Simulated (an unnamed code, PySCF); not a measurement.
# What r²SCAN cost for C4H10GeO

C4H10GeO (SMILES C=C([CH2][GeH3])OC) has 16 atoms, and is taken here as neutral and with spin multiplicity 1.

Neighbour distances include: Ge–C 1.98 Å, C–O 1.37 to 1.40 Å, C–C 1.32 to 1.49 Å, Ge–H 1.49 to 1.50 Å. Single points, computed with the unnamed code. Each run used 4 threads of an Intel Xeon Platinum 8375C (Ice Lake).
- r²SCAN-D4 (def2-SVP, 152 functions; no search from other starts): 1.2 s; energy −2310.04917 hartree
- HF (STO-3G, 53 functions): 0.24 s; energy −2281.02531 hartree

No ratio is drawn from the two times, since the runs differ in settings.

Another geometry was used too. Neighbour distances include: Ge–C 1.98 Å, C–O 1.37 to 1.40 Å, C–C 1.33 to 1.50 Å, Ge–H 1.49 to 1.50 Å. NMR calculation with field gradients, run with PySCF 2.14.0 (with in-house routines). Settings: pcSseg-1 (176 functions); density fitting; PBE0. Result: mean C shielding 105.1 ppm, mean H shielding 28.28 ppm, HOMO–LUMO gap 7.48 eV.

The r²SCAN-D4/def2-SVP run was launched with `dft run input.yaml --threads 4 --pin off --max-ram 7830MiB --events-out events.jsonl --progress --plain --runs-dir runs`.

Times are wall-clock times, each measured once on a shared host, where other jobs can slow it. The unnamed code was a development build of December 2026, and later builds may differ in speed. Unless noted, its times include a search for a lower state from other starts. Results belong to these settings; their convergence is not shown here.
